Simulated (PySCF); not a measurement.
# C5H12GeO2: results and run times by method

C5H12GeO2 (SMILES CC(C)C1C[O][GeH2][O]1) has 20 atoms, and is taken here as neutral and with spin multiplicity 1. An NMR calculation at the PBE0/pcSseg-1 level (220 basis functions) needed 1.9 min in PySCF, on 1 thread of an Intel Xeon at 2.5 GHz. Every run below took under five minutes.

Neighbour distances include: Ge–O 1.79 Å, C–O 1.41 to 1.42 Å, C–C 1.52 to 1.55 Å, Ge–H 1.53 to 1.54 Å. NMR calculations, run with PySCF 2.14.0 (with in-house routines). Settings: pcSseg-1 (220 functions); density fitting. Each run used 1 thread of an Intel Xeon at 2.5 GHz.

| Method | Mean C shielding (ppm) | Mean H shielding (ppm) | HOMO–LUMO gap (eV) | Wall time | Notes |
| --- | --- | --- | --- | --- | --- |
| KT3 | 135.8 | 28.78 | 5.45 | 2.4 min |  |
| PBE0 | 138.5 | 28.76 | 7.77 | 1.9 min | also field gradients |

No cost ratio is given, since the runs differ in settings.

Each time is the wall time of a single run on a host shared with other jobs, which makes it rough. Results belong to these settings; their convergence is not shown here.
